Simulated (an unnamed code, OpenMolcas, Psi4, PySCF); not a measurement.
# Timings for CH4F2Si: CCSD(T) and more

CH4F2Si (SMILES C[SiH](F)F) has 8 atoms, and is taken here as neutral and with spin multiplicity 1. A run at the CCSD(T)/def2-QZVPP level (361 basis functions) finished in 16 s in the unnamed code, on one NVIDIA H100 GPU and 2 threads of an AMD EPYC 7R13 (Zen 3).

Neighbour distances: Si–F 1.59 Å, Si–C 1.84 Å, Si–H 1.48 Å, C–H 1.09 Å. Single points, computed with the unnamed code.

| Method | Basis | Energy (hartree) | Correlation energy (hartree) | HOMO–LUMO gap (eV) | Dipole (D) | Wall time | Hardware | Notes |
| --- | --- | --- | --- | --- | --- | --- | --- | --- |
| LDA | def2-TZVPP (191 functions) | −527.13712 | – | 7.87 | – | 1.3 s | 2 threads, AMD EPYC 7R13 (Zen 3) |  |
| revPBE-D4 | def2-TZVPP (191 functions) | −529.82230 | – | 8.13 | – | 2.6 s | 2 threads, AMD EPYC 7R13 (Zen 3) |  |
| B97M-V | def2-TZVPP (191 functions) | −529.81436 | – | 8.78 | – | 9.0 s | 2 threads, AMD EPYC 7R13 (Zen 3) |  |
| r²SCAN-D4 | def2-TZVPP (191 functions) | −529.82783 | – | 8.91 | 2.09 | 6.0 s | 2 threads, AMD EPYC 7R13 (Zen 3) | also forces |
| HSE06-D4 | def2-TZVPP (191 functions) | −529.57984 | – | 9.64 | – | 3.5 s | 2 threads, AMD EPYC 7R13 (Zen 3) |  |
| PBE0-D4 | def2-TZVPP (191 functions) | −529.59738 | – | 10.42 | – | 3.9 s | 2 threads, AMD EPYC 7R13 (Zen 3) |  |
| r²SCANh-D4 | def2-TZVPP (191 functions) | −529.81462 | – | 9.75 | – | 5.0 s | 2 threads, AMD EPYC 7R13 (Zen 3) |  |
| B2PLYP | def2-TZVPP (191 functions) | −529.69891 | – | – | – | 5.5 s | 2 threads, AMD EPYC 7R13 (Zen 3) | 8 frozen orbitals |
| RPA@PBE | def2-TZVPP (191 functions) | −529.49410 | −1.26062 | – | – | 8.6 s | 2 threads, AMD EPYC 7R13 (Zen 3) | 8 frozen orbitals |
| CCSD(T) | def2-SVP (80 functions) | −528.51649 | −0.65219 | – | – | 3.3 s | 2 threads, AMD EPYC 7R13 (Zen 3) | 8 frozen orbitals |
| CCSD(T) | def2-QZVPP (361 functions) | −529.21872 | −0.91356 | – | – | 16 s | 1 × NVIDIA H100 + 2 threads, AMD EPYC 7R13 (Zen 3) | 8 frozen orbitals |

No ratio to LDA/def2-TZVPP is drawn for the higher levels, because of different hardware or settings or possibly different loads on the hosts. A busy host probably lengthened the run of RPA@PBE/def2-TZVPP.

Neighbour distances: Si–F 1.59 Å, Si–C 1.84 Å, Si–H 1.48 Å, C–H 1.09 Å. Single points, run with Psi4 1.11. Settings: cc-pVDZ (80 functions).

| Method | Energy (hartree) | Correlation energy (hartree) | HOMO–LUMO gap (eV) | Dipole (D) | Hardware | Notes |
| --- | --- | --- | --- | --- | --- | --- |
| PBE | −529.40887 | – | 8.37 | 2.04 | 1 thread, Intel Xeon 6975P-C (Granite Rapids) | also forces |
| r²SCAN | −529.68323 | – | 9.26 | 2.13 | 1 thread, Intel Xeon 6975P-C (Granite Rapids) | also forces |
| HF | −528.14435 | – | 17.74 | 2.46 | 1 thread, AMD EPYC 7R43 (Zen 3) | also forces |
| ωB97M-V | −529.72149 | – | 15.03 | 2.14 | 1 thread, AMD EPYC 7R43 (Zen 3) |  |
| B2PLYP | −529.49882 | – | – | – | 1 thread, AMD EPYC 7R43 (Zen 3) | 8 frozen orbitals; density fitting for correlation |
| MP2 | −528.75890 | −0.61455 | – | – | 1 thread, AMD EPYC 7R43 (Zen 3) | 8 frozen orbitals |
| MP3 | −528.77879 | −0.63445 | – | – | 1 thread, AMD EPYC 7R43 (Zen 3) | 8 frozen orbitals |
| CCSD | −528.78936 | −0.64501 | – | – | 1 thread, AMD EPYC 7R43 (Zen 3) | 8 frozen orbitals |

MP2 gives 95 % of the correlation energy of CCSD.

The geometry is the same as just above. Single points, run with PySCF 2.14.0. Settings: cc-pVDZ (80 functions). Each run used 1 thread of an Intel Xeon at 2.7 GHz.

| Method | Energy (hartree) | Correlation energy (hartree) | HOMO–LUMO gap (eV) | Dipole (D) | Notes |
| --- | --- | --- | --- | --- | --- |
| PBE | −529.40887 | – | 8.37 | 2.04 |  |
| r²SCAN | −529.68325 | – | 9.26 | 2.13 |  |
| PBE0 | −529.45392 | – | 10.84 | 2.21 |  |
| B2PLYP | −529.49880 | – | – | – | 8 frozen orbitals |
| CCSD(T) | −528.80126 | −0.65691 | – | – | 8 frozen orbitals |

The geometry is the same as just above. Single points, computed with OpenMolcas 26.06. Settings: cc-pVDZ (80 functions). Each one ran with 1 thread of an Intel Xeon Platinum 8259CL (Cascade Lake).

| Method | Energy (hartree) | Correlation energy (hartree) | HOMO–LUMO gap (eV) | Dipole (D) | Notes |
| --- | --- | --- | --- | --- | --- |
| PBE | −529.40887 | – | 8.37 | 2.05 | also forces |
| r²SCAN | −529.68326 | – | 9.26 | 2.13 | also forces |
| HF | −528.14435 | – | 17.74 | 2.46 | also forces |
| PBE0 | −529.45392 | – | 10.84 | 2.21 | also forces |
| B2PLYP | −529.49880 | – | – | – | 8 frozen orbitals |
| MP2 | −528.75890 | −0.61455 | – | – | 8 frozen orbitals |
| CCSD(T) | −528.80126 | −0.65691 | – | – | 8 frozen orbitals |

MP2 gives 94 % of the correlation energy of CCSD(T).

The CCSD(T)/def2-QZVPP run was launched with `dft run in.yaml --threads 2 --pin off --events-out ev --progress --plain --max-ram 32768MiB --backend cuda --devices 0, --max-vram 18GiB`.

Each time is the wall time of a single run on a shared host, where other jobs can slow it. Other jobs may have used the GPU too. The times of the unnamed code are those of a development build of December 2026. Unless noted, its times include a search for a lower state from other starts. Results belong to these settings; their convergence is not shown here.
